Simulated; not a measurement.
# What PBE and PBE0 cost for C5O5Re

C5O5Re has 11 atoms, and is taken here as neutral and with spin multiplicity 2. A run at the PBE0-D4/def2-TZVPD level (428 basis functions) finished in 4.5 min, on 4 threads of an Intel Xeon Platinum 8375C (Ice Lake).

Neighbour distances: Re–C 1.97 to 2.00 Å, C–O 1.17 to 1.18 Å. Single points, run with an electronic-structure code. Settings: def2-TZVPD (428 functions); unrestricted; no search from other starts; core potential. Each run used 4 threads of an Intel Xeon Platinum 8375C (Ice Lake).

| Method | Energy (hartree) | Wall time | Notes |
| --- | --- | --- | --- |
| PBE-D4 | −644.78110 | 42 s | started from an earlier run |
| r²SCAN-D4 | −645.07153 | 79 s | started from an earlier run |
| PBE0-D4 | −644.66532 | 4.5 min |  |

No ratio to PBE-D4 is drawn for r²SCAN-D4 or PBE0-D4, because of different settings or a start from an earlier run.

The PBE0-D4 run was launched with `dft run in.yaml --threads 4 --pin off --events-out ev --progress --plain --max-ram 8704MiB`.

Times are wall-clock times, each measured once on a shared host, where other jobs can slow it. The program was a development build of December 2026, and later builds may differ in speed. The results hold for the settings shown, and need not be converged.
